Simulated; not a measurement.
# What PBEsol and HSE06 cost for Li63O33

The system is a supercell of composition Li63O33 with a charge of −1 per cell. A run at the HSE06 level (96 atoms, 1×1×1 shifted k mesh) took 3.9 min, on 7 threads of an Arm Neoverse V2. Every run below took under five minutes.

Starting cell: 96 atoms, edges of 9.160 Å, angles of 90°, 8.01 Å³ per atom. Relaxation of the atoms, computed with an electronic-structure code. Further output: populations. Settings: plane waves to 420 eV with PAW; a 1×1×1 shifted k mesh; no spin polarisation; symmetry off. PBEsol took 1.9 min on 7 threads of an Arm Neoverse V2. Result: gap 4.60 eV.

Cell: 96 atoms, edges of 9.160 Å, angles of 90°, 8.01 Å³ per atom. Its atoms' positions may differ from those above. Single point with forces, populations and analysis of states, computed with an electronic-structure code. Settings: plane waves to 420 eV with PAW; a 1×1×1 shifted k mesh; no spin polarisation; symmetry off. HSE06 took 3.9 min on 7 threads of an Arm Neoverse V2. Result: gap 6.92 eV, largest force 0.779 eV/Å.

The forces show that the atoms are well away from equilibrium.

The HSE06 run was launched with `dft run in.yaml --threads 7 --pin off --max-ram 13300MiB --runs-dir r --events-out ev --progress --plain`.

Each time is the wall time of a single run on a host shared with other jobs, which makes it rough. The program was a development build of December 2026, and later builds may differ in speed. Gaps lie between the cell's highest filled and lowest empty level on the k mesh. Results belong to these settings; their convergence is not shown here.
